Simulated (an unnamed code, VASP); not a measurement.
# Timings for YN: PBE, G₀W₀@PBE and more

The system is a crystal of composition YN. A run at the G₀W₀@PBE level (4 atoms, 6×6×4 k mesh) took 25 min in the unnamed code, on 2 threads of an Arm Neoverse V1.

Cell: 4 atoms, space group P6_3/mmc, edges of 4.019, 4.019 and 4.904 Å, angles of 90°, 90° and 120°, 17.15 Å³ per atom. Single points, computed with the unnamed code. Settings: no spin polarisation.

| Method | Basis | k mesh | Gap (eV) | Pressure (GPa) | Correlation energy (eV/atom) | Wall time | Hardware | Notes |
| --- | --- | --- | --- | --- | --- | --- | --- | --- |
| PBE | PAW, 420 eV | 6×6×4 | 0.72 | 0.9 | – | 1.4 s | 4 threads, Intel Xeon at 2.5 GHz (Skylake/Cascade Lake) | also forces and stress |
| r²SCAN | PAW, 500 eV | 6×6×4 | 1.11 | 0.0 | – | 2.2 s | 2 threads, Arm Neoverse V2 | also forces and stress |
| HF | PAW, 420 eV | 6×6×4 | 8.38 | 6.0 | – | 88 s | 2 threads, Arm Neoverse V1 | also forces, stress and bands on a path |
| HSE06 | PAW, 420 eV | 6×6×4 | 1.69 | −1.2 | – | 76 s | 2 threads, Arm Neoverse V1 | also forces, stress and bands on a path |
| PBE0 | PAW, 420 eV | 6×6×4 | 2.37 | −1.1 | – | 77 s | 2 threads, Arm Neoverse V1 | also forces, stress and bands on a path |
| RPA@PBE | norm-conserving potentials, 1240 eV | 6×6×2 | – | – | −13.798 | 19 min | 1 × NVIDIA H100 + 2 threads, AMD EPYC 7R13 (Zen 3) | response to 251 eV, extrapolated |
| G₀W₀@HSE06 | PAW, 420 eV | 6×6×4 | 1.85 | – | – | 9.7 min | 2 threads, Arm Neoverse V1 | 258 empty bands; screening to 140 eV; contour deformation |
| G₀W₀@LDA | PAW, 420 eV | 6×6×4 | 1.42 | – | – | 4.8 min | 2 threads, Arm Neoverse V1 | 258 empty bands; screening to 140 eV; contour deformation |
| G₀W₀@PBE | PAW, 420 eV | 6×6×4 | 1.49 | – | – | 25 min | 2 threads, Arm Neoverse V1 | 508 empty bands; screening to 220 eV; contour deformation |

On like hardware and at like settings, PBE0 took about 0.88 times as long as HF. A ratio under one can come from fewer iterations or a quieter host. No ratio to HF is drawn for some of the others, since the runs differ in hardware or settings. The gap is 0.97 eV wider with HSE06 than with PBE. The 1.85 eV of G₀W₀@HSE06 is a quasiparticle gap; its starting point has 1.69 eV.

The cell is the same as above. Single points, run with VASP 6.6.1. Settings: no spin polarisation.

| Method | Basis | k mesh | Gap (eV) | Pressure (GPa) | Hardware | Notes |
| --- | --- | --- | --- | --- | --- | --- |
| PBE | PAW (N, Y_sv), 600 eV | 6×6×4 | 0.72 | 0.7 | 1 MPI rank, Intel Xeon Platinum 8259CL (Cascade Lake) | also forces, stress and fields on a grid |
| HF | PAW (N, Y_sv), 520 eV | 6×6×4 | 8.42 | 5.1 | 4 MPI ranks, Intel Xeon Platinum 8488C (Sapphire Rapids) | also forces, stress and fields on a grid |
| HSE06 | PAW (N, Y_sv), 520 eV | 6×6×2 | 1.69 | −0.9 | 1 MPI rank, AMD EPYC 7R13 (Zen 3) | also forces and stress |
| G₀W₀@r²SCAN | PAW (N_GW, Y_sv_GW), 500 eV | 6×6×4 | 1.36 | – | 1 MPI rank, Intel Xeon 6975P-C (Granite Rapids) | 127 bands; screening to 80 eV; PRECFOCK = Fast |

The 1.36 eV of G₀W₀@r²SCAN is a quasiparticle gap; its starting point has 1.10 eV.

The starting cell is the same as above. Relaxation of cell and atoms, computed with the unnamed code. Settings: plane waves to 420 eV with PAW; a 6×6×4 k mesh; no spin polarisation. HSE06 took 95 s on 2 threads of an Arm Neoverse V1. Result: relaxed volume 17.01 Å³/atom, gap 1.68 eV.

Starting cell: 4 atoms, space group P6_3/mmc, edges of 4.028, 4.028 and 4.916 Å, angles of 90°, 90° and 120°, 17.27 Å³ per atom. Relaxations of cell and atoms, run with the unnamed code. Settings: a 6×6×6 k mesh; no spin polarisation. Hardware for each run: 2 threads of an Arm Neoverse V1.

| Method | Basis | Relaxed volume (Å³/atom) | Gap (eV) | Wall time |
| --- | --- | --- | --- | --- |
| LDA | PAW, 420 eV | 16.40 | 0.56 | 6.5 s |
| r²SCAN | PAW, 500 eV | 17.15 | 1.11 | 11 s |

No cost ratio is given, since the runs differ in settings.

The G₀W₀@PBE run was launched with `dft run input.yaml --threads 2 --pin off --max-ram 2211MiB --backend cpu --events-out ev --progress --plain --runs-dir out`.

Times are wall-clock times, each measured once on a shared host, where other jobs can slow it. Other jobs may have used the GPU too. The unnamed code was a development build of December 2026, and later builds may differ in speed. Gaps are read on the k mesh, which can miss the band edges. The results hold for the settings shown, and need not be converged.
